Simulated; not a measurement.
# The cost of calculations on B4N3H7O

B4N3H7O (SMILES BN1BNB(O)NB1) has 15 atoms, and is taken here as neutral and with spin multiplicity 1. A run at the CCSD(T)/def2-SVP level (147 basis functions) took 90 s, on 2 threads of an Intel Xeon at 2.5 GHz (Skylake/Cascade Lake). Every run below took under five minutes.

Neighbour distances include: B–O 1.38 Å, B–N 1.42 to 1.47 Å, O–H 0.97 Å, N–H 1.02 Å. Single points, run with an electronic-structure code. Each one ran with 2 threads of an Intel Xeon at 2.5 GHz (Skylake/Cascade Lake).
- MP2 (def2-TZVPP, 346 functions; 8 frozen orbitals): 36 s; energy −342.72925 hartree, correlation energy −1.23050 hartree
- CCSD(T) (def2-SVP, 147 functions; 8 frozen orbitals): 90 s; energy −342.19739 hartree, correlation energy −1.08455 hartree

No ratio is drawn from the two times, since the runs differ in settings.

Another geometry was used too. Neighbour distances include: B–O 1.36 Å, B–N 1.41 to 1.45 Å, O–H 0.96 Å, N–H 1.01 Å. Single point, computed with an electronic-structure code. Settings: def2-SVP (147 functions); no search from other starts. r²SCAN-D4 took 4.5 s on 2 threads of an Intel Xeon at 2.5 GHz (Skylake/Cascade Lake). Result: energy −342.95862 hartree, HOMO–LUMO gap 6.08 eV.

The CCSD(T)/def2-SVP run was launched with `dft run input.yaml --threads 2 --pin off --max-ram 5220MiB --events-out events.jsonl --progress --plain --runs-dir runs`.

Each time is the wall time of a single run on a shared host, where other jobs can slow it. The times of the program are those of a development build of December 2026. Unless noted, its times include a search for a lower state from other starts. The results hold for the settings shown, and need not be converged.
